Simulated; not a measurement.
# Timings for B6Sb6: PBE and PBE0

B6Sb6 has 12 atoms, and is taken here with a charge of −1 and with spin multiplicity 2. A run at the PBE0-D4/def2-SVP level (240 basis functions) needed 28 s, on 4 threads of an Arm Neoverse V2, building on an earlier run. Every run below took under a minute.

Neighbour distances: Sb–Sb 2.89 to 3.03 Å, B–Sb 2.26 to 2.60 Å, B–B 1.62 to 1.96 Å. Single points, computed with an electronic-structure code. Settings: def2-SVP (240 functions); unrestricted; no search from other starts; core potential; started from an earlier run. Hardware for each run: 4 threads of an Arm Neoverse V2.

| Method | Energy (hartree) | Wall time |
| --- | --- | --- |
| PBE-D4 | −1590.48710 | 15 s |
| PBE0-D4 | −1590.55869 | 28 s |

No cost ratio is given, because of a start from an earlier run.

The PBE0-D4 run was launched with `dft run in.yaml --threads 4 --pin off --events-out ev --progress --plain --max-ram 6963MiB`.

Each time is the wall time of a single run on a shared host, where other jobs can slow it. The program was a development build of December 2026, and later builds may differ in speed. Results belong to these settings; their convergence is not shown here.
